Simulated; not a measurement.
# The cost of calculations on CH3BCl

CH3BCl has 6 atoms, and is taken here with a charge of +1 and with spin multiplicity 1. A run at the PBE0/def2-TZVPD level (147 basis functions) finished in 1.3 s, on 1 thread of an AMD EPYC 9R45 (Zen 5). Every run below took under a minute.

Neighbour distances: B–Cl 1.76 Å, B–C 1.52 Å, C–H 1.09 Å, B–H 1.20 Å. Single point, run with an electronic-structure code. Settings: def2-TZVPD (147 functions). PBE0 took 1.3 s on 1 thread of an AMD EPYC 9R45 (Zen 5). Result: energy −524.35950 hartree.

Neighbour distances at the start: B–Cl 1.86 Å, B–C 1.53 Å, C–H 1.06 Å, B–H 1.15 Å. Geometry optimisation, run with an electronic-structure code. Settings: def2-SVP (61 functions). PBE-D4 took 11 s on 2 threads of an Arm Neoverse V1. Result: energy −524.13475 hartree.

The PBE0/def2-TZVPD run was launched with `dft run input.yaml --threads 1 --pin off --max-ram 2610MiB --events-out events.jsonl --progress --plain --runs-dir runs`.

Each time is the wall time of a single run on a shared host, where other jobs can slow it. The times of the program are those of a development build of December 2026. Unless noted, its times include a search for a lower state from other starts. Results belong to these settings; their convergence is not shown here.
